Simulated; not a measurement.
# How long does r²SCAN take for CuP2H4O4?

The system is a periodic cell of composition CuP2H4O4. A run at the r²SCAN level (22 atoms, 5×6×6 k mesh) needed 2.5 min, on 2 threads of an Arm Neoverse V1.

Cell: 22 atoms, space group P2_1/c, edges of 7.208, 5.322 and 6.212 Å, angles of 90°, 98.7° and 90°, 10.71 Å³ per atom. Single points with forces, stress, populations and field gradients, computed with an electronic-structure code. Settings: a 5×6×6 k mesh; no spin polarisation. Hardware for each run: 2 threads of an Arm Neoverse V1.
- PBE (plane waves to 550 eV with PAW; also fields on a grid): 2.0 min; no gap, pressure 1.8 GPa, largest force 0.010 eV/Å
- PBEsol (plane waves to 420 eV with PAW): 77 s; no gap, pressure −1.1 GPa, largest force 0.374 eV/Å
- r²SCAN (plane waves to 500 eV with PAW): 2.5 min; no gap, pressure −2.9 GPa, largest force 0.589 eV/Å

No ratio to PBE is drawn for r²SCAN, since the runs differ in settings.

The r²SCAN run was launched with `dft run input.yaml --threads 2 --pin off --max-ram 5120MiB --backend cpu --events-out ev --progress --plain --runs-dir out`.

Times are wall-clock times, each measured once on a host shared with other jobs, which makes it rough. The program was a development build of December 2026, and later builds may differ in speed. The results hold for the settings shown, and need not be converged.
